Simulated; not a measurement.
# Pb4Te5 at 3 levels of theory: results, times and hardware

Pb4Te5 has 9 atoms, and is taken here as neutral and with spin multiplicity 1. A run at the PBE0-D4/def2-SVP level (234 basis functions) took 21 s, on 4 threads of an Intel Xeon at 2.7 GHz, building on an earlier run. Every run below took under a minute.

Neighbour distances: Pb–Te 2.85 to 3.50 Å, Te–Te 2.80 Å. Single points, computed with an electronic-structure code. Settings: def2-SVP (234 functions); no search from other starts; core potential; started from an earlier run. Each run used 4 threads of an Intel Xeon at 2.7 GHz.
- PBE-D4 (also forces): 9.5 s; energy −2112.17273 hartree, HOMO–LUMO gap 1.76 eV, dipole 0.78 D
- r²SCAN-D4: 16 s; energy −2112.92814 hartree, HOMO–LUMO gap 1.98 eV
- PBE0-D4: 21 s; energy −2112.12173 hartree, HOMO–LUMO gap 3.06 eV

No ratio to PBE-D4 is drawn for r²SCAN-D4 or PBE0-D4, since the runs differ in settings.

The PBE0-D4 run was launched with `dft run in.yaml --threads 4 --pin off --events-out ev --progress --plain --max-ram 6963MiB`.

Each time is the wall time of a single run on a host shared with other jobs, which makes it rough. The times of the program are those of a development build of December 2026. The results hold for the settings shown, and need not be converged.
